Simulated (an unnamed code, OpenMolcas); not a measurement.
# CH3AlO: results and run times by method

CH3AlO has 6 atoms, and is taken here as neutral and with spin multiplicity 1. A run at the CCSD(T)/def2-TZVPP level (146 basis functions) finished in 2.4 s in the unnamed code, on 8 threads of an Arm Neoverse V2.

Neighbour distances include: Al–O 1.71 Å, Al–C 1.88 Å, C–O 1.49 Å, Al–H 1.57 Å. The geometry need not be a minimum. Single points, computed with the unnamed code. Each run used 8 threads of an Arm Neoverse V2.

| Method | Basis | Energy (hartree) | Correlation energy (hartree) | HOMO–LUMO gap (eV) | Wall time | Notes |
| --- | --- | --- | --- | --- | --- | --- |
| BLYP-D4 | def2-TZVPP (146 functions) | −357.56412 | – | – | 0.40 s |  |
| PBE-D4 | def2-TZVPP (146 functions) | −357.31342 | – | – | 0.35 s |  |
| B97M-V | def2-TZVPP (146 functions) | −357.50055 | – | – | 1.4 s |  |
| r²SCAN-D4 | def2-TZVPP (146 functions) | −357.49121 | – | – | 0.75 s |  |
| B3LYP-D4 | def2-TZVPP (146 functions) | −357.61037 | – | – | 0.45 s |  |
| PBE0-D4 | def2-TZVPP (146 functions) | −357.33521 | – | 5.35 | 0.45 s |  |
| ωB97M-V | def2-TZVPP (146 functions) | −357.51977 | – | – | 1.2 s |  |
| B2PLYP | def2-TZVPP (146 functions) | −357.37857 | – | – | 0.65 s | 7 frozen orbitals |
| MP2 | def2-QZVPP (274 functions) | −356.93560 | −0.51983 | – | 1.6 s | 7 frozen orbitals |
| RPA@PBE | def2-TZVPP (146 functions) | −357.15571 | −0.79173 | – | 0.75 s | 7 frozen orbitals |
| CCSD(T) | def2-TZVPP (146 functions) | −356.92552 | −0.52270 | – | 2.4 s | 7 frozen orbitals |

At the same numerical settings on the same kind of machine, ωB97M-V/def2-TZVPP took about as long as B97M-V/def2-TZVPP, and CCSD(T)/def2-TZVPP about 1.8 times as long. No ratio to B97M-V/def2-TZVPP is drawn for the other higher levels, because of different settings or a very short run.

Another geometry was used too. Neighbour distances include: Al–O 1.66 Å, Al–C 1.90 Å, C–O 1.61 Å, Al–H 1.51 Å. Single points, computed with OpenMolcas 26.06. Each one ran with 1 thread of an Arm Neoverse V2.

| Method | Basis | Energy (hartree) | Correlation energy (hartree) | HOMO–LUMO gap (eV) | Dipole (D) | Notes |
| --- | --- | --- | --- | --- | --- | --- |
| r²SCAN | 6-311+G** (92 functions) | −357.46223 | – | 4.34 | 2.49 | also forces |
| HF | def2-SVP (61 functions) | −356.16646 | – | 11.67 | 3.00 | also forces |
| PBE0 | def2-SVP (61 functions) | −357.09831 | – | 5.90 | 2.33 | also forces |
| MP2 | STO-3G (22 functions) | −352.08038 | −0.14286 | – | – | 7 frozen orbitals |
| CCSD(T) | cc-pVDZ (61 functions) | −356.76095 | −0.42821 | – | – | 7 frozen orbitals |

The CCSD(T)/def2-TZVPP run was launched with `dft run in.yaml --threads 8 --pin off --events-out ev --progress --plain --max-ram 19148MiB`.

Each time is the wall time of a single run on a host shared with other jobs, which makes it rough. The times of the unnamed code are those of a development build of December 2026. Unless noted, its times include a search for a lower state from other starts. The results hold for the settings shown, and need not be converged.
